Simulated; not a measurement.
# C2H8NSb: results and run times by method

C2H8NSb (SMILES NC[CH2][SbH2]) has 12 atoms, and is taken here as neutral and with spin multiplicity 1. A run at the CCSD(T)/def2-TZVPP level (255 basis functions) finished in 5.1 min, on 4 threads of an Arm Neoverse V1. Every run below took under ten minutes.

Neighbour distances include: C–Sb 2.16 Å, C–N 1.46 Å, C–C 1.51 Å, Sb–H 1.71 Å. Single points, computed with an electronic-structure code. Settings: core potential. Hardware for each run: 4 threads of an Arm Neoverse V1.

| Method | Basis | Energy (hartree) | Correlation energy (hartree) | HOMO–LUMO gap (eV) | Dipole (D) | Wall time | Notes |
| --- | --- | --- | --- | --- | --- | --- | --- |
| LDA | def2-TZVPP (255 functions) | −374.46718 | – | 4.45 | – | 1.6 s |  |
| BLYP-D4 | def2-TZVPP (255 functions) | −375.95630 | – | 4.47 | – | 2.6 s |  |
| B97M-V | def2-TZVPP (255 functions) | −376.05240 | – | 5.06 | – | 12 s |  |
| r²SCAN-D4 | def2-TZVPP (255 functions) | −376.07259 | – | 5.11 | 1.29 | 6.5 s | also forces |
| HSE06-D4 | def2-TZVPP (255 functions) | −375.89900 | – | 5.93 | – | 4.7 s |  |
| PBE0-D4 | def2-TZVPP (255 functions) | −375.90962 | – | 6.70 | – | 3.7 s |  |
| r²SCANh-D4 | def2-TZVPP (255 functions) | −376.05459 | – | 5.92 | – | 7.0 s |  |
| B2PLYP | def2-TZVPP (255 functions) | −375.72593 | – | – | – | 7.5 s | 7 frozen orbitals |
| MP2 | def2-QZVPP (493 functions) | −375.34178 | −1.20673 | – | – | 29 s | 7 frozen orbitals |
| RPA@PBE | def2-TZVPP (255 functions) | −375.53975 | −1.46123 | – | – | 8.0 s | 7 frozen orbitals |
| CCSD(T) | def2-TZVPP (255 functions) | −375.12178 | −0.99538 | – | – | 5.1 min | 7 frozen orbitals |

On like hardware and at like settings, B2PLYP/def2-TZVPP took about 4.6 times as long as LDA/def2-TZVPP, RPA@PBE/def2-TZVPP about 4.9 times and CCSD(T)/def2-TZVPP about 190 times. No ratio to LDA/def2-TZVPP is drawn for r²SCAN-D4/def2-TZVPP or MP2/def2-QZVPP, since the runs differ in settings.

The CCSD(T)/def2-TZVPP run was launched with `dft run in.yaml --threads 4 --pin off --events-out ev --progress --plain --max-ram 10444MiB`.

Each time is the wall time of a single run on a host shared with other jobs, which makes it rough. The times of the program are those of a development build of December 2026. Unless noted, its times include a search for a lower state from other starts. The results hold for the settings shown, and need not be converged.
